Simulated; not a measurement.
# The cost of calculations on Si11

Si11 has 11 atoms, and is taken here as neutral and with spin multiplicity 1. A run at the PBE-QIDH/def2-TZVP level (407 basis functions) took 16 s, on 4 threads of an AMD EPYC 9R45 (Zen 5), building on an earlier run. Every run below took under a minute.

Neighbour distances: Si–Si 2.27 to 2.69 Å. Single points, computed with an electronic-structure code. Settings: def2-TZVP (407 functions); no search from other starts. Hardware for each run: 4 threads of an AMD EPYC 9R45 (Zen 5).
- PBE-D4 (started from an earlier run): 4.0 s; energy −3182.98770 hartree, HOMO–LUMO gap 1.02 eV
- PBE0-D4: 13 s; energy −3183.22109 hartree, HOMO–LUMO gap 2.20 eV
- PBE-QIDH (55 frozen orbitals; started from an earlier run): 16 s; energy −3182.21860 hartree

No ratio to PBE-D4 is drawn for PBE0-D4 or PBE-QIDH, because of different settings or a start from an earlier run.

The PBE-QIDH run was launched with `dft run in.yaml --threads 4 --pin off --events-out ev --progress --plain --max-ram 6963MiB`.

Each time is the wall time of a single run on a shared host, where other jobs can slow it. The times of the program are those of a development build of December 2026. Results belong to these settings; their convergence is not shown here.
